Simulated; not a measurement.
# Timings for TaGe2: PBE, r²SCAN and more

The system is a crystal of composition TaGe2. A relaxation of cell and atoms at the r²SCAN level (9 atoms, 9×9×6 k mesh) needed 42 s, on 4 threads of an AMD EPYC 9R45 (Zen 5).

Starting cell: 9 atoms, space group P6_222, edges of 5.008, 5.008 and 6.799 Å, angles of 90°, 90° and 120°, 16.41 Å³ per atom. Relaxations of cell and atoms, run with an electronic-structure code. Settings: a 9×9×6 k mesh; no spin polarisation. Each one ran with 4 threads of an AMD EPYC 9R45 (Zen 5).
- LDA (plane waves to 420 eV with PAW; also fields on a grid): 26 s; relaxed volume 15.46 Å³/atom, no gap
- PBE-D3(BJ) (plane waves to 420 eV with PAW; also fields on a grid): 23 s; relaxed volume 15.85 Å³/atom, no gap
- r²SCAN (plane waves to 500 eV with PAW): 42 s; relaxed volume 16.03 Å³/atom, no gap

No ratio to PBE-D3(BJ) is drawn for r²SCAN, since the runs differ in settings.

The r²SCAN run was launched with `dft run input.yaml --threads 4 --pin off --max-ram 10240MiB --backend cpu --events-out ev --progress --plain --runs-dir out`.

Each time is the wall time of a single run on a host shared with other jobs, which makes it rough. The program was a development build of December 2026, and later builds may differ in speed. The results hold for the settings shown, and need not be converged.
